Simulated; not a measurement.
# Ba16Ti16CuO48 at 2 levels of theory: results, times and hardware

The system is a supercell of composition Ba16Ti16CuO48. A run at the r²SCAN level (81 atoms, 1×1×1 k mesh) finished in 45 s, on 8 threads of an Arm Neoverse V1. Every run below took under a minute.

Cell: 81 atoms, edges of 11.587, 11.587 and 11.270 Å, angles of 60.9°, 60.9° and 58.2°, 13.19 Å³ per atom. Single points with forces, run with an electronic-structure code. Settings: spin-polarised; total moment held. Each one ran with 8 threads of an Arm Neoverse V1.

| Method | Basis | k mesh | Gap (eV) | Largest force (eV/Å) | Net moment (μB) | Wall time |
| --- | --- | --- | --- | --- | --- | --- |
| PBE | PAW (an earlier set), 420 eV | 1×1×1 shifted | 0.25 | 0.104 | 1.00 | 50 s |
| r²SCAN | PAW (an earlier set), 500 eV | 1×1×1 | 0.40 | 0.259 | 1.00 | 45 s |

No ratio is drawn from the two times, since the runs differ in settings.

The r²SCAN run was launched with `dft run input.yaml --threads 8 --pin off --max-ram 19783MiB --backend cpu --events-out ev --progress --plain --runs-dir out`.

Each time is the wall time of a single run on a shared host, where other jobs can slow it. The program was a development build of December 2026, and later builds may differ in speed. With spin, its times can include a search for a lower state. Gaps lie between the cell's highest filled and lowest empty level on the k mesh. Some runs may not have reached the lowest state. Results belong to these settings; their convergence is not shown here.
